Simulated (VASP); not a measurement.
# LuZn2Ge2: results and run times by method

The system is a crystal of composition LuZn2Ge2. A run at the r²SCAN level (5 atoms, 9×9×6 k mesh) finished in 68 min in VASP, with 1 MPI rank on an Intel Xeon (Emerald Rapids).

Cell: 5 atoms, space group I4/mmm, edges of 4.161, 4.161 and 6.115 Å, angles of 70.1°, 70.1° and 90°, 18.56 Å³ per atom. Single points with forces and stress, run with VASP 6.6.1. Settings: no spin polarisation.
- PBEsol (plane waves to 600 eV with PAW (Ge_d, Lu, Zn); 5×5×5 mesh): 1.8 min with 1 MPI rank on an Intel Xeon; no gap, pressure −2.8 GPa, largest force 0.061 eV/Å
- revPBE (plane waves to 600 eV with PAW (Ge_d, Lu, Zn); 6×6×6 mesh): 2.6 min with 1 MPI rank on an Intel Xeon; no gap, pressure 3.2 GPa, largest force 0.055 eV/Å
- r²SCAN (plane waves to 660 eV with PAW (Ge_d, Lu, Zn); 9×9×6 mesh; symmetry off; also fields on a grid): 68 min with 1 MPI rank on an Intel Xeon (Emerald Rapids); no gap, pressure −1.7 GPa, largest force 0.058 eV/Å

No ratio to PBEsol is drawn for r²SCAN, since the runs differ in hardware and settings. The time of r²SCAN includes a first step with PBE, which took 15 min.

Each step of the r²SCAN run was launched with `mpirun -np 1 vasp_std > vasp.out`.

Times are wall-clock times, each measured once on a shared host, where other jobs can slow it. The results hold for the settings shown, and need not be converged.
